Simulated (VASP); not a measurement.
# How long does HSE06 take for KZrSe2?

The system is a crystal of composition KZrSe2. A run at the HSE06 level (4 atoms, 4×4×4 k mesh) needed 52 min in VASP, with 1 MPI rank on an Intel Xeon Platinum 8259CL (Cascade Lake).

Cell: 4 atoms, space group R-3m, edges of 3.803, 3.803 and 7.732 Å, angles of 104.2°, 90° and 120°, 23.21 Å³ per atom. Single points with forces and stress, run with VASP 6.6.1.
- PBE+SOC (plane waves to 500 eV with PAW (K_sv, Se, Zr_sv); 6×6×6 mesh; noncollinear spin; also populations): 3.8 min with 1 MPI rank on an Intel Xeon Platinum 8488C (Sapphire Rapids); pressure 17.4 GPa, largest force 4.014 eV/Å
- HSE06 (plane waves to 400 eV with PAW (K_sv, Se, Zr_sv); 4×4×4 mesh; no spin polarisation): 52 min with 1 MPI rank on an Intel Xeon Platinum 8259CL (Cascade Lake); no gap, pressure 16.4 GPa, largest force 4.201 eV/Å

No cost ratio is given, since the runs differ in hardware and settings. The forces show that the atoms are well away from equilibrium. The time of HSE06 includes a first step with PBE, which took 31 s. A busy host probably lengthened the run of PBE+SOC.

Each step of the HSE06 run was launched with `mpirun -np 1 vasp_std > vasp.out`.

Times are wall-clock times, each measured once on a host shared with other jobs, which makes it rough. The 4×4×4 mesh is coarse, and a denser one would cost more. The results hold for the settings shown, and need not be converged.
